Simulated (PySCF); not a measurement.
The cost of calculations on C4H5BS

C4H5BS (SMILES Bc1cccs1) has 11 atoms, and is taken here as neutral and with spin multiplicity 1. An NMR calculation at the PBE0/pcSseg-1 level (134 basis functions) took 9.2 s in PySCF, on 1 thread of an Arm Neoverse V1. Every run below took under a minute.

Neighbour distances include: C–S 1.71 to 1.75 Å, C–C 1.37 to 1.40 Å, B–C 1.52 Å, C–H 1.07 to 1.08 Å. NMR calculations, computed with PySCF 2.14.0 (with in-house routines). Settings: pcSseg-1 (134 functions); density fitting. Each one ran with 1 thread of an Arm Neoverse V1.

Method     Mean C shielding (ppm)  Mean H shielding (ppm)  HOMO–LUMO gap (eV)  Wall time
CAM-B3LYP  31.3                    24.33                   7.62                13 s
PBE0       37.0                    24.22                   5.40                9.2 s

Times are wall-clock times, each measured once on a host shared with other jobs, which makes it rough. Results belong to these settings; their convergence is not shown here.
